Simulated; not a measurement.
# C3H3ClN2S: results and run times by method

C3H3ClN2S (SMILES Sc1c[nH]nc1Cl) has 10 atoms, and is taken here as neutral and with spin multiplicity 1. A run at the CCSD(T)/def2-SVP level (121 basis functions) needed 14 s, on 2 threads of an Intel Xeon Platinum 8488C (Sapphire Rapids). Every run below took under a minute.

Neighbour distances include: C–Cl 1.73 Å, C–S 1.76 Å, N–N 1.34 Å, C–N 1.33 to 1.37 Å. Single points, computed with an electronic-structure code. Each one ran with 2 threads of an Intel Xeon Platinum 8488C (Sapphire Rapids).

| Method | Basis | Energy (hartree) | Correlation energy (hartree) | HOMO–LUMO gap (eV) | Dipole (D) | Wall time | Notes |
| --- | --- | --- | --- | --- | --- | --- | --- |
| PBE0 | def2-SVPD (178 functions) | −1083.03986 | – | 6.19 | 2.87 | 5.7 s | also forces |
| MP2 | def2-TZVPP (281 functions) | −1082.58318 | −1.24612 | – | – | 9.0 s | 15 frozen orbitals |
| CCSD(T) | def2-SVP (121 functions) | −1081.85306 | −1.06760 | – | – | 14 s | 15 frozen orbitals |

No ratio to PBE0/def2-SVPD is drawn for MP2/def2-TZVPP or CCSD(T)/def2-SVP, since the runs differ in settings.

Another geometry was used too. Neighbour distances include: C–Cl 1.70 Å, C–S 1.75 Å, N–N 1.33 Å, C–N 1.32 to 1.35 Å. Single point, computed with an electronic-structure code. Settings: def2-SVP (121 functions); no search from other starts. r²SCAN-D4 took 2.0 s on 2 threads of an Intel Xeon Platinum 8488C (Sapphire Rapids). Result: energy −1083.38037 hartree, HOMO–LUMO gap 4.74 eV.

The CCSD(T)/def2-SVP run was launched with `dft run input.yaml --threads 2 --pin off --max-ram 5220MiB --events-out events.jsonl --progress --plain --runs-dir runs`.

Times are wall-clock times, each measured once on a shared host, where other jobs can slow it. The times of the program are those of a development build of December 2026. Unless noted, its times include a search for a lower state from other starts. Results belong to these settings; their convergence is not shown here.
